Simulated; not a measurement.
# What PBEsol and HSE06 cost for BeAl32N32

The system is a supercell of composition BeAl32N32 with a charge of −1 per cell. A run at the HSE06 level (65 atoms, 1×1×1 shifted k mesh) finished in 4.3 min, on 7 threads of an Arm Neoverse V2. Every run below took under five minutes.

Cell: 65 atoms, edges of 8.755 Å, angles of 90°, 10.33 Å³ per atom. Single point with forces, populations and analysis of states, run with an electronic-structure code. Settings: plane waves to 420 eV with PAW; a 1×1×1 shifted k mesh; spin-polarised; symmetry off. HSE06 took 4.3 min on 7 threads of an Arm Neoverse V2. Result: gap 0.67 eV, largest force 0.104 eV/Å, net moment 3.00 μB.

At one k point in this cell, the results of HSE06 may be off.

Starting cell: 65 atoms, edges of 8.755 Å, angles of 90°, 10.33 Å³ per atom. Its atoms' positions may differ from those above. Relaxation of the atoms, computed with an electronic-structure code. Further output: populations. Settings: plane waves to 420 eV with PAW; a 1×1×1 shifted k mesh; spin-polarised; symmetry off. PBEsol took 2.1 min on 7 threads of an Arm Neoverse V2. Result: gap 0.19 eV, net moment 1.00 μB.

The HSE06 run was launched with `dft run in.yaml --threads 7 --pin off --max-ram 13300MiB --runs-dir r --events-out ev --progress --plain`.

Each time is the wall time of a single run on a shared host, where other jobs can slow it. The times of the program are those of a development build of December 2026. With spin, its times can include a search for a lower state. Gaps lie between the cell's highest filled and lowest empty level on the k mesh. The 1×1×1 mesh is coarse, and a denser one would cost more. Some runs may not have reached the lowest state. The results hold for the settings shown, and need not be converged.
